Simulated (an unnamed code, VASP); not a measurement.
# Mg8 at 2 levels of theory: results, times and hardware

The system is a slab of composition Mg8. A run at the r²SCAN+rVV10 level (8 atoms, 14×8×1 k mesh) needed 1.7 min in the unnamed code, on 2 threads of an AMD EPYC 7R13 (Zen 3).

Starting cell: 8 atoms, edges of 3.188, 5.108 and 25.124 Å, angles of 90°. Relaxation of the atoms, computed with VASP 6.6.1. Settings: plane waves to 520 eV with PAW (Mg); an 11×7×1 k mesh; no spin polarisation; PBEsol. Result: no gap.

Another structure of this composition: 8 atoms, edges of 3.038, 5.787 and 31.755 Å, angles of 90°. Single point with forces and fields on a grid, run with the unnamed code. Settings: plane waves to 500 eV with PAW (an earlier set); a 14×8×1 k mesh; no spin polarisation. r²SCAN+rVV10 took 1.7 min on 2 threads of an AMD EPYC 7R13 (Zen 3). Result: no gap, largest force 0.318 eV/Å.

The r²SCAN+rVV10 run was launched with `dft run input.yaml --threads 2 --pin off --max-ram 32768MiB --backend cpu --events-out ev --progress --plain --runs-dir out`.

Times are wall-clock times, each measured once on a host shared with other jobs, which makes it rough. The times of the unnamed code are those of a development build of December 2026. The results hold for the settings shown, and need not be converged.
